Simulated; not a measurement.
What HF and r²SCAN cost for InGeOF3

InGeOF3 (SMILES [O]=[Ge-]([F])([F])[In+][F]) has 6 atoms, and is taken here as neutral and with spin multiplicity 1. A run at the r²SCAN-D4/def2-SVP level (114 basis functions) finished in 2.6 s, on 2 threads of an Intel Xeon Platinum 8375C (Ice Lake).

Neighbour distances: In–Ge 3.02 Å, In–F 1.99 Å, Ge–F 1.72 to 1.73 Å, Ge–O 1.57 Å. Single points, run with an electronic-structure code. Hardware for each run: 2 threads of an Intel Xeon Platinum 8375C (Ice Lake).

Method     Basis                     Energy (hartree)  HOMO–LUMO gap (eV)  Wall time  Notes
r²SCAN-D4  def2-SVP (114 functions)  −2641.32411       3.59                2.6 s      no search from other starts; core potential
HF         STO-3G (65 functions)     −8102.50080       –                   2.5 s

No ratio is drawn from the two times, since the runs differ in settings. A busy host probably lengthened the run of HF/STO-3G.

The r²SCAN-D4/def2-SVP run was launched with:
    dft run input.yaml --threads 2 --pin off --max-ram 4350MiB --events-out events.jsonl --progress --plain --runs-dir runs

Each time is the wall time of a single run on a shared host, where other jobs can slow it. The times of the program are those of a development build of December 2026. Unless noted, its times include a search for a lower state from other starts. The results hold for the settings shown, and need not be converged.
